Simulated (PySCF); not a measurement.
# Timings for CH10B2NP: PBE, B3LYP and more

CH10B2NP (SMILES BNC[BH2-][PH3+]) has 15 atoms, and is taken here as neutral and with spin multiplicity 1. An NMR calculation at the B3LYP/pcSseg-1 level (142 basis functions) took 12 s in PySCF, on 1 thread of an Arm Neoverse V2. Every run below took under a minute.

Neighbour distances include: B–P 1.95 Å, C–N 1.46 Å, B–N 1.38 Å, B–C 1.62 Å. NMR calculations, computed with PySCF 2.14.0 (with in-house routines). Settings: pcSseg-1 (142 functions); density fitting. Each run used 1 thread of an Arm Neoverse V2.
- KT3: 18 s; mean C shielding 136.8 ppm, mean H shielding 27.86 ppm, HOMO–LUMO gap 5.15 eV
- PBE: 16 s; mean C shielding 133.5 ppm, mean H shielding 27.60 ppm, HOMO–LUMO gap 5.11 eV
- B3LYP: 12 s; mean C shielding 134.4 ppm, mean H shielding 27.95 ppm, HOMO–LUMO gap 6.76 eV
- PBE0: 11 s; mean C shielding 141.0 ppm, mean H shielding 27.78 ppm, HOMO–LUMO gap 7.22 eV
- mPW1PW91: 11 s; mean C shielding 140.3 ppm, mean H shielding 27.85 ppm, HOMO–LUMO gap 7.25 eV

At the same numerical settings on the same kind of machine, PBE0 took about 0.71 times as long as PBE. A ratio under one can come from fewer iterations or a quieter host.

Times are wall-clock times, each measured once on a host shared with other jobs, which makes it rough. The results hold for the settings shown, and need not be converged.
